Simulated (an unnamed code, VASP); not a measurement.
# How long does HSE06 take for TiC?

The system is a crystal of composition TiC. A relaxation of cell and atoms at the HSE06 level (2 atoms, 5×5×5 k mesh) took 93 s in the unnamed code, on one NVIDIA H100 GPU and 2 threads of an AMD EPYC 7R13 (Zen 3).

Starting cell: 2 atoms, space group P-6m2, edges of 3.042, 3.042 and 2.698 Å, angles of 90°, 90° and 120°, 10.81 Å³ per atom. Relaxations of cell and atoms, run with the unnamed code. Settings: no spin polarisation.

| Method | Basis | k mesh | Relaxed volume (Å³/atom) | Gap (eV) | Wall time | Hardware | Notes |
| --- | --- | --- | --- | --- | --- | --- | --- |
| BLYP | PAW, 420 eV | 10×10×10 | 11.18 | none | 6.0 s | 2 threads, Intel Xeon Platinum 8488C (Sapphire Rapids) |  |
| revPBE | PAW, 420 eV | 10×10×10 | 10.97 | none | 3.9 s | 2 threads, Intel Xeon Platinum 8488C (Sapphire Rapids) |  |
| r²SCAN | PAW, 500 eV | 10×10×10 | 10.75 | none | 12 s | 2 threads, Intel Xeon at 2.7 GHz | also fields on a grid |
| HSE06 | PAW, 420 eV | 5×5×5 | 10.64 | 0.19 | 93 s | 1 × NVIDIA H100 + 2 threads, AMD EPYC 7R13 (Zen 3) |  |

No ratio to BLYP is drawn for r²SCAN or HSE06, since the runs differ in hardware and settings.

The cell is the same as at the start above. Single points with forces and stress, computed with VASP 6.6.1. Settings: plane waves to 520 eV with PAW (C, Ti_sv); no spin polarisation.

| Method | k mesh | Gap (eV) | Pressure (GPa) | Hardware | Notes |
| --- | --- | --- | --- | --- | --- |
| PBE | 10×10×10 | none | 0.1 | 1 MPI rank, Intel Xeon Platinum 8488C (Sapphire Rapids) |  |
| r²SCAN | 10×10×10 | none | −0.5 | 1 MPI rank, Intel Xeon Platinum 8375C (Ice Lake) | also bands on a path |
| HF | 5×5×5 | none | 2.4 | 1 MPI rank, Intel Xeon 6975P-C (Granite Rapids) | also fields on a grid |
| HSE06 | 5×5×5 | none | −4.9 | 1 MPI rank, Intel Xeon Platinum 8488C (Sapphire Rapids) | PRECFOCK = Fast; also bands on a path |

Each step of the HSE06 (VASP) run was launched with `mpirun -np 1 vasp_std > vasp.out`.

Times are wall-clock times, each measured once on a host shared with other jobs, which makes it rough. Other jobs may have used the GPU too. The unnamed code was a development build of December 2026, and later builds may differ in speed. Gaps are read on the k mesh, which can miss the band edges. The 5×5×5 mesh is coarse, and a denser one would cost more. Results belong to these settings; their convergence is not shown here.
